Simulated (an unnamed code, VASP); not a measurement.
# How long does HSE06 take for LaSi23O47?

The system is a supercell of composition LaSi23O47. A run at the HSE06 level (71 atoms, 1×1×1 k mesh) finished in 2.8 min in the unnamed code, on 8 threads of an Arm Neoverse V1.

Cell: 71 atoms, edges of 10.042, 10.042 and 11.019 Å, angles of 90°, 90° and 120°, 13.55 Å³ per atom. Single points with forces, run with the unnamed code. Settings: spin-polarised; total moment held. Hardware for each run: 8 threads of an Arm Neoverse V1.

| Method | Basis | k mesh | Gap (eV) | Largest force (eV/Å) | Net moment (μB) | Wall time |
| --- | --- | --- | --- | --- | --- | --- |
| PBE | PAW (an earlier set), 420 eV | 1×1×1 shifted | 1.72 | 0.037 | 1.00 | 38 s |
| r²SCAN | PAW (an earlier set), 500 eV | 1×1×1 | 2.56 | 0.549 | 1.00 | 35 s |
| HSE06 | PAW (an earlier set), 420 eV | 1×1×1 | 3.12 | 0.663 | 1.00 | 2.8 min |

No ratio to PBE is drawn for r²SCAN or HSE06, since the runs differ in settings.

Cell: 71 atoms, edges of 10.042, 10.042 and 11.019 Å, angles of 90°, 90° and 120°, 13.55 Å³ per atom. Its atoms' positions may differ from those above. Single points with forces, stress and populations, run with VASP 6.6.1. Settings: a 1×1×1 k mesh; spin-polarised; total moment held.

| Method | Basis | Pressure (GPa) | Largest force (eV/Å) | Net moment (μB) | Hardware | Notes |
| --- | --- | --- | --- | --- | --- | --- |
| PBE | PAW (La, O, Si), 520 eV | 0.8 | 0.105 | 1.00 | 1 MPI rank, Intel Xeon Platinum 8481C (Sapphire Rapids) |  |
| r²SCAN | PAW (La, O, Si), 580 eV | −4.3 | 0.429 | 1.00 | 1 × NVIDIA H100 + 4 MPI ranks, AMD EPYC 7R13 (Zen 3) | also fields on a grid |

The HSE06 run was launched with `dft run input.yaml --threads 8 --pin off --max-ram 19783MiB --backend cpu --events-out ev --progress --plain --runs-dir out`.

Times are wall-clock times, each measured once on a shared host, where other jobs can slow it. The unnamed code was a development build of December 2026, and later builds may differ in speed. With spin, its times can include a search for a lower state. Gaps lie between the cell's highest filled and lowest empty level on the k mesh. The 1×1×1 mesh is coarse, and a denser one would cost more. The results hold for the settings shown, and need not be converged.
